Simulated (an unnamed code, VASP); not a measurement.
# The cost of calculations on Ag5PS4Cl2

The system is a crystal of composition Ag5PS4Cl2. A run at the HSE06 level (12 atoms, 2×4×4 k mesh) finished in 2.4 min in the unnamed code, on 4 threads of an AMD EPYC 9R45 (Zen 5).

Cell: 12 atoms, space group Amm2, edges of 7.418, 6.415 and 6.415 Å, angles of 122.1°, 90° and 90°, 21.55 Å³ per atom. Single points with forces, stress, DOS, Bader charges, populations and fields on a grid, computed with the unnamed code. Settings: no spin polarisation. Each one ran with 4 threads of an AMD EPYC 9R45 (Zen 5).
- r²SCAN (plane waves to 500 eV with PAW (an earlier set); 4×6×6 mesh; also bands on a path): 47 s; gap 1.82 eV, pressure 0.0 GPa, largest force 0.006 eV/Å
- HSE06 (plane waves to 420 eV with PAW (an earlier set); 2×4×4 mesh; also bands on a path): 2.4 min; gap 2.58 eV, pressure 0.8 GPa, largest force 0.297 eV/Å
- PBE0 (plane waves to 420 eV with PAW (an earlier set); 2×4×4 mesh): 76 s; gap 3.27 eV, pressure 0.7 GPa, largest force 0.318 eV/Å

No ratio to r²SCAN is drawn for HSE06 or PBE0, since the runs differ in settings.

Starting cell: 12 atoms, space group Amm2, edges of 7.409, 6.390 and 6.390 Å, angles of 121.4°, 90° and 90°, 21.53 Å³ per atom. Relaxation of cell and atoms, computed with the unnamed code. Settings: plane waves to 500 eV with PAW (an earlier set); a 4×4×4 k mesh; no spin polarisation. r²SCAN took 41 s on 4 threads of an AMD EPYC 9R45 (Zen 5). Result: relaxed volume 21.55 Å³/atom, gap 1.82 eV.

Another cell: 12 atoms, space group Amm2, edges of 7.456, 6.356 and 6.459 Å, angles of 60.5°, 90° and 90°, 22.21 Å³ per atom. Single point with forces and stress, run with VASP 6.6.1. Settings: plane waves to 520 eV with PAW (Ag, Cl, P, S); a 3×5×5 k mesh; no spin polarisation. PBE result: gap 1.33 eV, pressure −0.2 GPa, largest force 0.069 eV/Å.

The HSE06 run was launched with `dft run input.yaml --threads 4 --pin off --max-ram 10240MiB --backend cpu --events-out ev --progress --plain --runs-dir out`.

Each time is the wall time of a single run on a host shared with other jobs, which makes it rough. The unnamed code was a development build of December 2026, and later builds may differ in speed. Gaps are read on the k mesh, which can miss the band edges. The results hold for the settings shown, and need not be converged.
